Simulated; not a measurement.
What PBE and HSE06 cost for Li8Nb7PO24

The system is a supercell of composition Li8Nb7PO24 with a charge of −1 per cell. A run at the HSE06 level (40 atoms, 1×1×1 shifted k mesh) needed 73 s, on 8 threads of an Intel Xeon Platinum 8488C (Sapphire Rapids), building on an earlier run. Every run below took under five minutes.

Cell: 40 atoms, edges of 5.550, 11.101 and 11.101 Å, angles of 55.7°, 10.90 Å³ per atom. Single points with forces, run with an electronic-structure code. Settings: a 1×1×1 shifted k mesh; spin-polarised; total moment held. Hardware for each run: 8 threads of an Intel Xeon Platinum 8488C (Sapphire Rapids).

Method  Basis                         Gap (eV)  Largest force (eV/Å)  Net moment (μB)  Wall time  Notes
PBE     PAW (an earlier set), 550 eV  1.16      0.014                 1.00             6.3 s
r²SCAN  PAW (an earlier set), 500 eV  1.79      0.642                 1.00             11 s
HSE06   PAW (an earlier set), 420 eV  2.57      1.003                 1.00             73 s       started from an earlier run; also populations, field gradients and analysis of states

No ratio to PBE is drawn for r²SCAN or HSE06, since the runs differ in settings.

The HSE06 run was launched with:
    dft run input.yaml --threads 8 --pin off --max-ram 18841MiB --backend cpu --events-out ev --progress --plain --runs-dir out

Each time is the wall time of a single run on a shared host, where other jobs can slow it. The program was a development build of December 2026, and later builds may differ in speed. With spin, its times can include a search for a lower state. Gaps lie between the cell's highest filled and lowest empty level on the k mesh. The 1×1×1 mesh is coarse, and a denser one would cost more. The results hold for the settings shown, and need not be converged.
